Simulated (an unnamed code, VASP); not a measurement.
How long does r²SCAN take for HCl6?

The system is a crystal of composition HCl6. A run at the r²SCAN level (7 atoms, 4×4×4 k mesh) finished in 4.6 min in VASP, with 1 MPI rank on an AMD EPYC (Zen 5).

Cell: 7 atoms, space group R-3, edges of 5.971, 5.971 and 6.451 Å, angles of 62.4°, 90° and 60°, 24.05 Å³ per atom. Single points with forces, stress and fields on a grid, run with VASP 6.6.1. Settings: a 4×4×4 k mesh; no spin polarisation. Each run used 1 MPI rank on an AMD EPYC (Zen 5).

Method  Basis                Gap (eV)  Pressure (GPa)  Largest force (eV/Å)  Wall time
revPBE  PAW (Cl, H), 500 eV  none      −1.0            0.118                 56 s
r²SCAN  PAW (Cl, H), 550 eV  none      −3.5            0.111                 4.6 min

No cost ratio is given, since the runs differ in settings. The time of r²SCAN includes a first step with PBE, which took 50 s.

The starting cell is the same as above. Relaxation of cell and atoms, run with the unnamed code. Further output: DOS, Bader charges, populations and fields on a grid. Settings: plane waves to 500 eV with PAW; a 4×4×4 k mesh; no spin polarisation; started from an earlier run. Result: relaxed volume 23.30 Å³/atom, no gap.

Each step of the r²SCAN (VASP) run was launched with:
    mpirun -np 1 vasp_std > vasp.out

Times are wall-clock times, each measured once on a shared host, where other jobs can slow it. The unnamed code was a development build of December 2026. Results belong to these settings; their convergence is not shown here.
